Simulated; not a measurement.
# C3H9ClSi at 3 levels of theory: results, times and hardware

C3H9ClSi has 14 atoms, and is taken here with a charge of +1 and with spin multiplicity 2. A run at the PBE0-D4/def2-TZVP level (221 basis functions) took 16 s, on 4 threads of an Arm Neoverse V1.

Neighbour distances: Si–Cl 2.11 Å, Si–C 1.88 Å, C–H 1.11 Å. Single points, run with an electronic-structure code. Settings: def2-TZVP (221 functions); unrestricted; no search from other starts. Each one ran with 4 threads of an Arm Neoverse V1.

| Method | Energy (hartree) | Wall time | Notes |
| --- | --- | --- | --- |
| PBE-D4 | −868.72402 | 9.0 s | started from an earlier run |
| revPBE-D4 | −869.07647 | 9.0 s | started from an earlier run |
| PBE0-D4 | −868.80010 | 16 s |  |

No ratio to PBE-D4 is drawn for PBE0-D4, since the runs differ in settings.

The PBE0-D4 run was launched with `dft run in.yaml --threads 4 --pin off --events-out ev --progress --plain --max-ram 8704MiB`.

Each time is the wall time of a single run on a host shared with other jobs, which makes it rough. The program was a development build of December 2026, and later builds may differ in speed. Results belong to these settings; their convergence is not shown here.
